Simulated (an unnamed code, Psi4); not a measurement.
# The cost of calculations on C2H2Cl2Sn

C2H2Cl2Sn has 7 atoms, and is taken here with a charge of −1 and with spin multiplicity 2. A run at the CCSD(T)/STO-3G level (57 basis functions) took 4.2 s in the unnamed code, on 4 threads of an Arm Neoverse V2.

Neighbour distances include: Sn–Cl 2.31 Å, Sn–C 2.06 Å, C–C 1.20 Å, Sn–H 1.69 Å. Single point, computed with the unnamed code. Settings: STO-3G (57 functions); unrestricted. CCSD(T) (35 frozen orbitals) took 4.2 s on 4 threads of an Arm Neoverse V2. Result: energy −6948.48702 hartree, correlation energy −0.19372 hartree.

⟨S²⟩ of the unrestricted determinant reaches 0.95, against 0.75 for a pure spin state.

Another geometry was used too. Neighbour distances include: Sn–Cl 2.37 Å, Sn–C 2.08 Å, C–C 1.23 Å, Sn–H 1.71 Å. Single point, computed with Psi4 1.11. Settings: def2-SVPD (142 functions); unrestricted; density fitting; core potential; PBE. Result: energy −1211.32383 hartree.

The highest filled level lies above zero in at least one run, where the extra charge is then held only by the finite basis.

The CCSD(T)/STO-3G run was launched with `dft run in.yaml --threads 4 --pin off --events-out ev --progress --plain --max-ram 10444MiB`.

Each time is the wall time of a single run on a shared host, where other jobs can slow it. The unnamed code was a development build of December 2026, and later builds may differ in speed. Unless noted, its times include a search for a lower state from other starts. Results belong to these settings; their convergence is not shown here.
